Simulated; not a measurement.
BGe2H4F: results and run times by method

BGe2H4F has 8 atoms, and is taken here as neutral and with spin multiplicity 1. A run at the r²SCAN-D4/def2-SVP level (112 basis functions) needed 0.97 s, on 2 threads of an Intel Xeon 6975P-C (Granite Rapids).

Neighbour distances include: Ge–Ge 2.54 Å, Ge–F 2.11 Å, B–F 1.51 Å, Ge–H 1.63 Å. Single points, run with an electronic-structure code. Hardware for each run: 2 threads of an Intel Xeon 6975P-C (Granite Rapids).

Method     Basis                     Energy (hartree)  HOMO–LUMO gap (eV)  Wall time  Notes
r²SCAN-D4  def2-SVP (112 functions)  −4280.37320       1.70                0.97 s     no search from other starts
HF         STO-3G (50 functions)     −4228.15125       –                   0.22 s

No cost ratio is given, since the runs differ in settings.

The r²SCAN-D4/def2-SVP run was launched with:
    dft run input.yaml --threads 2 --pin off --max-ram 4350MiB --events-out events.jsonl --progress --plain --runs-dir runs

Each time is the wall time of a single run on a shared host, where other jobs can slow it. The times of the program are those of a development build of December 2026. Unless noted, its times include a search for a lower state from other starts. The results hold for the settings shown, and need not be converged.
